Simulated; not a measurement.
# C2Mo2: results and run times by method

C2Mo2 has 4 atoms, and is taken here as neutral and with spin multiplicity 5, which need not be its ground state. A run at the RPA@PBE/def2-TZVP level (142 basis functions) took 7.5 s, on 4 threads of an Arm Neoverse V1, building on an earlier run.

Neighbour distances: Mo–Mo 2.22 Å, Mo–C 1.99 to 2.08 Å, C–C 1.30 Å. Single points, computed with an electronic-structure code. Settings: def2-TZVP (142 functions); unrestricted; no search from other starts; core potential; started from an earlier run. Each run used 4 threads of an Arm Neoverse V1.

| Method | Energy (hartree) | Correlation energy (hartree) | Wall time | Notes |
| --- | --- | --- | --- | --- |
| BLYP-D4 | −212.41559 | – | 4.0 s |  |
| PBE-D4 | −212.43857 | – | 3.2 s |  |
| r²SCAN-D4 | −212.48795 | – | 8.0 s |  |
| HF | −210.61393 | – | 8.0 s |  |
| HSE06-D4 | −212.32907 | – | 6.0 s |  |
| PBE0-D4 | −212.33284 | – | 6.5 s |  |
| r²SCAN0-D4 | −212.35551 | – | 23 s |  |
| RPA@PBE | −212.12790 | −1.62412 | 7.5 s | 2 frozen orbitals |

No ratio to PBE-D4 is drawn for the higher levels, because of a start from an earlier run. ⟨S²⟩ of the unrestricted determinant reaches 7.56, against 6.00 for a pure spin state.

The RPA@PBE run was launched with `dft run in.yaml --threads 4 --pin off --events-out ev --progress --plain --max-ram 3916MiB`.

Each time is the wall time of a single run on a host shared with other jobs, which makes it rough. The times of the program are those of a development build of December 2026. Results belong to these settings; their convergence is not shown here.
